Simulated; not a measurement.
# How long does r²SCAN take for Sc3BPb?

The system is a crystal of composition Sc3BPb. A relaxation of cell and atoms at the r²SCAN level (5 atoms, 8×8×8 k mesh) needed 60 s, on 1 thread of an Arm Neoverse V2.

Starting cell: 5 atoms, space group Pm-3m, edges of 4.678 Å, angles of 90°, 20.47 Å³ per atom. Relaxations of cell and atoms, run with an electronic-structure code. Settings: an 8×8×8 k mesh; no spin polarisation.

| Method | Basis | Relaxed volume (Å³/atom) | Gap (eV) | Wall time | Hardware |
| --- | --- | --- | --- | --- | --- |
| PBE | PAW, 420 eV | 20.55 | none | 27 s | 1 thread, Arm Neoverse V1 |
| r²SCAN | PAW, 500 eV | 20.38 | none | 60 s | 1 thread, Arm Neoverse V2 |

No cost ratio is given, since the runs differ in hardware and settings.

The r²SCAN run was launched with `dft run input.yaml --threads 1 --pin off --max-ram 2560MiB --backend cpu --events-out ev --progress --plain --runs-dir out`.

Each time is the wall time of a single run on a host shared with other jobs, which makes it rough. The program was a development build of December 2026, and later builds may differ in speed. The results hold for the settings shown, and need not be converged.
